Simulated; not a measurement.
What PBE and CCSD(T) cost for CH6BFOSi

CH6BFOSi (SMILES OBC(F)[SiH3]) has 11 atoms, and is taken here as neutral and with spin multiplicity 1. A run at the CCSD(T)/def2-TZVPP level (250 basis functions) took 2.3 min, on 4 threads of an Arm Neoverse V2. Every run below took under five minutes.

Neighbour distances include: Si–C 1.91 Å, C–F 1.40 Å, B–O 1.35 Å, B–C 1.56 Å. Single points, computed with an electronic-structure code. Hardware for each run: 4 threads of an Arm Neoverse V2.

Method     Basis                       Energy (hartree)  Correlation energy (hartree)  HOMO–LUMO gap (eV)  Dipole (D)  Wall time  Notes
PBE-D4     def2-TZVPP (250 functions)  −530.84544        –                             5.30                2.25        2.1 s      also forces
r²SCAN-D4  def2-TZVPP (250 functions)  −531.12021        –                             5.95                2.28        3.9 s      also forces
PBE0-D4    def2-TZVPP (250 functions)  −530.88736        –                             7.73                –           2.4 s
ωB97M-V    def2-TZVPP (250 functions)  −531.15982        –                             11.89               2.32        9.5 s      also forces
ωB97X-V    def2-TZVPP (250 functions)  −531.14712        –                             12.28               –           6.5 s
B2PLYP     def2-TZVPP (250 functions)  −530.98058        –                             –                   –           4.3 s      9 frozen orbitals
MP2        def2-QZVPP (478 functions)  −530.40180        −0.95247                      –                   –           19 s       9 frozen orbitals
CCSD(T)    def2-TZVPP (250 functions)  −530.38561        −0.95626                      –                   –           2.3 min    9 frozen orbitals

On like hardware and at like settings, r²SCAN-D4/def2-TZVPP took about 1.9 times as long as PBE-D4/def2-TZVPP, and ωB97M-V/def2-TZVPP about 4.5 times. No ratio to PBE-D4/def2-TZVPP is drawn for the other higher levels, since the runs differ in settings.

The CCSD(T)/def2-TZVPP run was launched with:
    dft run in.yaml --threads 4 --pin off --events-out ev --progress --plain --max-ram 10444MiB

Times are wall-clock times, each measured once on a host shared with other jobs, which makes it rough. The times of the program are those of a development build of December 2026. Unless noted, its times include a search for a lower state from other starts. Results belong to these settings; their convergence is not shown here.
